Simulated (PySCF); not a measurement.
H₄O₂, SMILES `O.O`.

Computed with PySCF, HF/6-311+G**, geometry: GFN2-xTB.

Input

```python
import numpy as np
from pyscf import gto, scf, dft
from pyscf.scf import atom_ks, atom_hf
from scipy.linalg import block_diag

def solve(mol, dm0=None, hcore=None):
    mf = scf.UHF(mol) if mol.spin else scf.RHF(mol)
    mf = mf.density_fit(auxbasis='def2-universal-jkfit')
    mf.conv_tol, mf.max_cycle = 1e-9, 80
    if hcore is not None:
        mf.get_hcore = lambda *args: hcore
    mf.kernel(dm0)
    if not mf.converged:
        mf = mf.newton().run(mf.mo_coeff, mf.mo_occ, max_cycle=30)
    assert mf.converged, 'SCF not converged'
    return mf

mol = gto.M(atom='''
O      1.46347     0.00260    -0.12036
H      1.91336    -0.01618     0.72552
H      0.51491    -0.00112     0.07704
O     -1.36249    -0.00227     0.11778
H     -1.61806    -0.76548    -0.40532
H     -1.61805     0.78014    -0.37658
''', basis='6-311+g**', charge=0, spin=0, verbose=4)
mf = solve(mol)
mf.analyze()
# spherically averaged free atoms, for the promolecule
atm = scf.atom_hf.get_atm_nrhf(mol)
pro = block_diag(*[(atm[a[0]][2] * atm[a[0]][3]) @ atm[a[0]][2].T for a in mol._atom])
np.savez('result.npz', e=mf.e_tot, c=mf.mo_coeff, occ=mf.mo_occ, eps=mf.mo_energy, pro=pro, dip=mf.dip_moment(verbose=0), s2=mf.spin_square()[0])
```

Launched as:

```sh
OMP_NUM_THREADS=1 python input.py
```

2.9 s on 1 thread of Intel(R) Xeon(R) Processor @ 2.30GHz (shared host), peak memory 0.25 GiB

[The picture that belongs here is missing.]

Three fields in the plane of O1, H2, H3 and O4. (a): solid lines positive, dashed lines negative.

### The panels show, in some order, the electron localisation function (ELF), average local ionisation energy and negative Laplacian of the density, −∇²ρ. Which is which?

(a) is the negative Laplacian of the density, −∇²ρ: shells alternate in sign around each nucleus and valence concentrations outline bonds and lone pairs. (b) is the electron localisation function (ELF): it runs from 0 to 1 and is close to 1 over wide basins such as those of hydrogen atoms and lone pairs. (c) is the average local ionisation energy: it is given in eV, high near the nuclei and lowest where loosely bound electrons reach out.
